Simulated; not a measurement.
# The cost of calculations on C2H8ClGeNO

C2H8ClGeNO (SMILES C[O][Ge]([CH3])([NH2])[Cl]) has 14 atoms, and is taken here as neutral and with spin multiplicity 1. A run at the CCSD(T)/def2-TZVPP level (326 basis functions) needed 14 s, on one NVIDIA H100 GPU and 2 threads of an AMD EPYC 7R13 (Zen 3).

Neighbour distances include: Ge–Cl 2.18 Å, Ge–O 1.76 Å, Ge–N 1.81 Å, Ge–C 1.93 Å. Single points, computed with an electronic-structure code. Hardware for each run: one NVIDIA H100 GPU and 2 threads of an AMD EPYC 7R13 (Zen 3).

| Method | Basis | Energy (hartree) | Correlation energy (hartree) | HOMO–LUMO gap (eV) | Dipole (D) | Wall time | Notes |
| --- | --- | --- | --- | --- | --- | --- | --- |
| PBE-D4 | def2-TZVPP (326 functions) | −2747.64978 | – | 5.71 | 1.42 | 13 s | also forces |
| r²SCAN-D4 | def2-TZVPP (326 functions) | −2748.25340 | – | 6.50 | 1.45 | 15 s | also forces |
| PBE0-D4 | def2-TZVPP (326 functions) | −2747.75897 | – | 8.17 | – | 13 s |  |
| ωB97M-V | def2-TZVPP (326 functions) | −2748.17577 | – | 12.13 | 1.40 | 10 s | also forces |
| ωB97X-V | def2-TZVPP (326 functions) | −2748.08422 | – | 12.62 | – | 8.5 s |  |
| B2PLYP | def2-TZVPP (326 functions) | −2747.74024 | – | – | – | 7.5 s | 18 frozen orbitals |
| MP2 | def2-QZVPP (627 functions) | −2746.42595 | −1.58729 | – | – | 13 s | 18 frozen orbitals |
| CCSD(T) | def2-TZVPP (326 functions) | −2746.11722 | −1.34327 | – | – | 14 s | 18 frozen orbitals |

No ratio to PBE-D4/def2-TZVPP is drawn for the higher levels, because of different settings or a GPU on a shared host.

The CCSD(T)/def2-TZVPP run was launched with `dft run in.yaml --threads 2 --pin off --events-out ev --progress --plain --max-ram 32768MiB --backend cuda --devices 0, --max-vram 18GiB`.

Each time is the wall time of a single run on a host shared with other jobs, which makes it rough. Other jobs may have used the GPU too. The times of the program are those of a development build of December 2026. Unless noted, its times include a search for a lower state from other starts. The results hold for the settings shown, and need not be converged.
